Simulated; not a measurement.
# What HF and r²SCAN cost for CHMg2Te

CHMg2Te has 5 atoms, and is taken here as neutral and with spin multiplicity 2. A run at the r²SCAN-D4/def2-SVP level (81 basis functions) needed 4.5 s, on 1 thread of an Intel Xeon 6975P-C (Granite Rapids).

Neighbour distances include: Mg–Te 3.19 Å, C–Te 2.01 Å, Mg–Mg 2.64 Å, Mg–C 2.18 to 2.19 Å. Single points, run with an electronic-structure code. Settings: unrestricted. Hardware for each run: 1 thread of an Intel Xeon 6975P-C (Granite Rapids).

| Method | Basis | Energy (hartree) | Wall time | Notes |
| --- | --- | --- | --- | --- |
| r²SCAN-D4 | def2-SVP (81 functions) | −706.61875 | 4.5 s | no search from other starts; core potential |
| HF | STO-3G (51 functions) | −6979.16676 | 3.6 s |  |

No ratio is drawn from the two times, since the runs differ in settings. ⟨S²⟩ of the unrestricted determinant reaches 1.58, against 0.75 for a pure spin state.

The r²SCAN-D4/def2-SVP run was launched with `dft run input.yaml --threads 1 --pin off --max-ram 2610MiB --events-out events.jsonl --progress --plain --runs-dir runs`.

Each time is the wall time of a single run on a host shared with other jobs, which makes it rough. The program was a development build of December 2026, and later builds may differ in speed. Unless noted, its times include a search for a lower state from other starts. The results hold for the settings shown, and need not be converged.
